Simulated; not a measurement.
# CH4BNSe: results and run times by method

CH4BNSe has 8 atoms, and is taken here as neutral and with spin multiplicity 1. A run at the CCSD(T)/def2-TZVPP level (197 basis functions) finished in 65 s, on 2 threads of an Intel Xeon Platinum 8488C (Sapphire Rapids). Every run below took under five minutes.

Neighbour distances include: C–Se 1.81 Å, B–Se 2.27 Å, C–N 1.30 Å, B–C 1.53 Å. Single points, run with an electronic-structure code. Hardware for each run: 2 threads of an Intel Xeon Platinum 8488C (Sapphire Rapids).

| Method | Basis | Energy (hartree) | Correlation energy (hartree) | HOMO–LUMO gap (eV) | Dipole (D) | Wall time | Notes |
| --- | --- | --- | --- | --- | --- | --- | --- |
| BLYP-D4 | def2-TZVPP (197 functions) | −2521.70745 | – | 3.47 | – | 1.8 s |  |
| revPBE-D4 | def2-TZVPP (197 functions) | −2521.49387 | – | 3.50 | – | 1.8 s |  |
| B97M-V | def2-TZVPP (197 functions) | −2521.26494 | – | 3.92 | – | 5.5 s |  |
| r²SCAN-D4 | def2-TZVPP (197 functions) | −2521.62306 | – | 3.86 | 4.54 | 3.6 s | also forces |
| CAM-B3LYP-D4 | def2-TZVPP (197 functions) | −2521.76208 | – | 7.73 | – | 3.0 s |  |
| HSE06-D4 | def2-TZVPP (197 functions) | −2521.27275 | – | 4.64 | – | 2.7 s |  |
| PBE0-D4 | def2-TZVPP (197 functions) | −2521.27672 | – | 5.41 | – | 2.4 s |  |
| PBE-QIDH | def2-TZVPP (197 functions) | −2520.93157 | – | – | – | 4.8 s | 12 frozen orbitals |
| MP2 | def2-QZVPP (380 functions) | −2520.33146 | −1.07952 | – | – | 19 s | 12 frozen orbitals |
| RPA@PBE | def2-TZVPP (197 functions) | −2520.33378 | −1.18716 | – | – | 4.7 s | 12 frozen orbitals |
| CCSD(T) | def2-TZVPP (197 functions) | −2520.00104 | −0.80171 | – | – | 65 s | 12 frozen orbitals |

With matching settings and hardware, PBE-QIDH/def2-TZVPP took about 2.7 times as long as BLYP-D4/def2-TZVPP, RPA@PBE/def2-TZVPP about 2.6 times and CCSD(T)/def2-TZVPP about 36 times. No ratio to BLYP-D4/def2-TZVPP is drawn for r²SCAN-D4/def2-TZVPP or MP2/def2-QZVPP, since the runs differ in settings.

The CCSD(T)/def2-TZVPP run was launched with `dft run in.yaml --threads 2 --pin off --events-out ev --progress --plain --max-ram 4352MiB`.

Each time is the wall time of a single run on a host shared with other jobs, which makes it rough. The times of the program are those of a development build of December 2026. Unless noted, its times include a search for a lower state from other starts. Results belong to these settings; their convergence is not shown here.
